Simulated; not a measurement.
# The cost of calculations on VNH2OCl2

VNH2OCl2 (SMILES [NH]=[V]([OH])([Cl])[Cl]) has 7 atoms, and is taken here as neutral and with spin multiplicity 1. A run at the B3LYP/6-31G* level (108 basis functions) finished in 31 s, on 1 thread of an Intel Xeon Platinum 8259CL (Cascade Lake). Every run below took under a minute.

Neighbour distances include: V–Cl 2.15 Å, V–O 1.74 Å, V–N 1.59 Å, O–H 0.96 Å. Single points with forces, computed with an electronic-structure code. Each run used 1 thread of an Intel Xeon Platinum 8259CL (Cascade Lake).
- SVWN5 (pcseg-1, 105 functions): 17 s; energy −1989.58100 hartree, HOMO–LUMO gap 3.01 eV, dipole 3.69 D
- HF (def2-SVP, 105 functions): 18 s; energy −1991.83221 hartree, HOMO–LUMO gap 12.29 eV, dipole 4.53 D
- B3LYP (6-31G*, 108 functions): 31 s; energy −1995.66854 hartree, HOMO–LUMO gap 4.79 eV, dipole 4.12 D
- CAM-B3LYP (def2-SVP, 105 functions): 25 s; energy −1995.21848 hartree, HOMO–LUMO gap 7.61 eV, dipole 3.96 D
- PBE0 (def2-SVP, 105 functions): 26 s; energy −1994.56101 hartree, HOMO–LUMO gap 5.21 eV, dipole 3.89 D

At the same numerical settings on the same kind of machine, CAM-B3LYP/def2-SVP took about 1.4 times as long as HF/def2-SVP. No ratio to HF/def2-SVP is drawn for B3LYP/6-31G* or PBE0/def2-SVP, since the runs differ in settings.

The B3LYP/6-31G* run was launched with `dft run molecule.yaml --threads 1 --pin off --max-ram 2610MiB --events-out events.jsonl --progress --plain --runs-dir runs`.

Times are wall-clock times, each measured once on a shared host, where other jobs can slow it. The program was a development build of December 2026, and later builds may differ in speed. Unless noted, its times include a search for a lower state from other starts. The results hold for the settings shown, and need not be converged.
